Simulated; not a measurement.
# Timings for OsSe3: PBE and r²SCAN

The system is a crystal of composition OsSe3. A run at the r²SCAN level (4 atoms, 12×12×6 k mesh) took 29 s, on 1 thread of an Intel Xeon 6975P-C (Granite Rapids).

Starting cell: 4 atoms, space group P3m1, edges of 4.122, 4.122 and 5.822 Å, angles of 90°, 90° and 120°, 21.42 Å³ per atom. Relaxation of cell and atoms, computed with an electronic-structure code. Settings: plane waves to 420 eV with PAW; a 12×12×6 k mesh; no spin polarisation. PBE took 1.8 min on 1 thread of an Intel Xeon 6975P-C (Granite Rapids). Result: relaxed volume 22.14 Å³/atom, no gap.

Another cell: 4 atoms, space group P3m1, edges of 4.127, 4.127 and 6.002 Å, angles of 90°, 90° and 120°, 22.14 Å³ per atom. Single point with forces and stress, run with an electronic-structure code. Settings: plane waves to 500 eV with PAW; a 12×12×6 k mesh; no spin polarisation. r²SCAN took 29 s on 1 thread of an Intel Xeon 6975P-C (Granite Rapids). Result: no gap, pressure −1.8 GPa, largest force 0.308 eV/Å.

The r²SCAN run was launched with `dft run input.yaml --threads 1 --pin off --max-ram 2560MiB --backend cpu --events-out ev --progress --plain --runs-dir out`.

Times are wall-clock times, each measured once on a host shared with other jobs, which makes it rough. The program was a development build of December 2026, and later builds may differ in speed. The results hold for the settings shown, and need not be converged.
